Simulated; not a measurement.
# CTa at 14 levels of theory: results, times and hardware

CTa has 2 atoms, and is taken here as neutral and with spin multiplicity 8, which need not be its ground state. A run at the CCSD(T)/def2-QZVPP level (138 basis functions) finished in 39 s, on one NVIDIA H100 GPU and 2 threads of an AMD EPYC 7R13 (Zen 3). Every run below took under five minutes.

Neighbour distances: Ta–C 1.98 Å. Single points, run with an electronic-structure code. Settings: core potential.

| Method | Basis | Energy (hartree) | Correlation energy (hartree) | Dipole (D) | Wall time | Hardware | Notes |
| --- | --- | --- | --- | --- | --- | --- | --- |
| LDA | def2-SVP (46 functions) | −94.21343 | – | – | 8.1 s | 1 thread, Intel Xeon at 2.5 GHz | unrestricted |
| PBE | def2-SVP (46 functions) | −94.69154 | – | – | 20 s | 1 thread, Intel Xeon at 2.5 GHz | unrestricted |
| r²SCAN | def2-SVP (46 functions) | −94.73470 | – | 1.01 | 36 s | 1 thread, Intel Xeon at 2.5 GHz | unrestricted; also forces |
| HF | def2-SVP (46 functions) | −93.98856 | – | – | 7.0 s | 1 thread, Intel Xeon at 2.5 GHz | unrestricted |
| B3LYP | def2-SVP (46 functions) | −94.72612 | – | – | 9.5 s | 1 thread, Intel Xeon at 2.5 GHz | unrestricted |
| PBE0 | def2-SVP (46 functions) | −94.66079 | – | 1.17 | 8.0 s | 1 thread, Intel Xeon at 2.5 GHz | unrestricted; also forces |
| r²SCANh | def2-SVP (46 functions) | −94.71496 | – | – | 12 s | 1 thread, Intel Xeon at 2.5 GHz | unrestricted |
| B2PLYP | def2-SVP (46 functions) | −94.47357 | – | – | 16 s | 1 thread, Intel Xeon at 2.5 GHz | 5 frozen orbitals; unrestricted |
| MP2 | def2-SVP (46 functions) | −94.21974 | −0.23118 | – | 11 s | 1 thread, Intel Xeon at 2.5 GHz | no frozen orbitals; unrestricted; also forces |
| RPA@PBE | def2-SVP (46 functions) | −94.22185 | −0.25465 | – | 31 s | 1 thread, Intel Xeon at 2.5 GHz | 5 frozen orbitals; unrestricted |
| SC-NEVPT2(9,9) | def2-SVP (46 functions) | −94.08416 | – | – | 53 s | 1 thread, Intel Xeon at 2.5 GHz | frozen core; restricted open-shell |
| BCCD | def2-SVP (46 functions) | −94.11886 | −0.13031 | – | 38 s | 1 thread, Intel Xeon at 2.5 GHz | 5 frozen orbitals; unrestricted |
| CCSD(T) | def2-TZVPP (87 functions) | −94.22148 | −0.17034 | – | 27 s | 1 × NVIDIA H100 + 2 threads, AMD EPYC 7R13 (Zen 3) | 5 frozen orbitals; unrestricted |
| CCSD(T) | def2-QZVPP (138 functions) | −94.23303 | −0.17896 | – | 39 s | 1 × NVIDIA H100 + 2 threads, AMD EPYC 7R13 (Zen 3) | 5 frozen orbitals; unrestricted |
| CCSDT(Q) | def2-SVP (46 functions) | −94.12439 | −0.13583 | – | 83 s | 1 thread, Intel Xeon at 2.5 GHz | 5 frozen orbitals; unrestricted |

No ratio to PBE/def2-SVP is drawn for the higher levels, because of different hardware or settings or searches for a lower state. A busy host probably lengthened the runs of HF/def2-SVP, MP2/def2-SVP and BCCD/def2-SVP.

The CCSD(T)/def2-QZVPP run was launched with `dft run in.yaml --threads 2 --pin off --events-out ev --progress --plain --max-ram 24576MiB --backend cuda --devices 0, --max-vram 18GiB`.

Times are wall-clock times, each measured once on a host shared with other jobs, which makes it rough. Other jobs may have used the GPU too. The program was a development build of December 2026, and later builds may differ in speed. Unless noted, its times include a search for a lower state from other starts. Results belong to these settings; their convergence is not shown here.
